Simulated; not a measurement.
# C4H10BN: results and run times by method

C4H10BN (SMILES C=C(BN)CC) has 16 atoms, and is taken here as neutral and with spin multiplicity 1. A run at the r²SCAN-D4/def2-SVP level (134 basis functions) took 1.6 s, on 4 threads of an Arm Neoverse V1.

Neighbour distances include: C–C 1.33 to 1.53 Å, B–N 1.38 Å, B–C 1.57 Å, N–H 1.01 Å. Single points, run with an electronic-structure code. Each run used 4 threads of an Arm Neoverse V1.
- r²SCAN-D4 (def2-SVP, 134 functions; no search from other starts): 1.6 s; energy −237.74568 hartree
- HF (STO-3G, 40 functions): 0.14 s; energy −233.57611 hartree

No ratio is drawn from the two times, since the runs differ in settings.

The r²SCAN-D4/def2-SVP run was launched with `dft run input.yaml --threads 4 --pin off --max-ram 7830MiB --events-out events.jsonl --progress --plain --runs-dir runs`.

Each time is the wall time of a single run on a shared host, where other jobs can slow it. The program was a development build of December 2026, and later builds may differ in speed. Unless noted, its times include a search for a lower state from other starts. The results hold for the settings shown, and need not be converged.
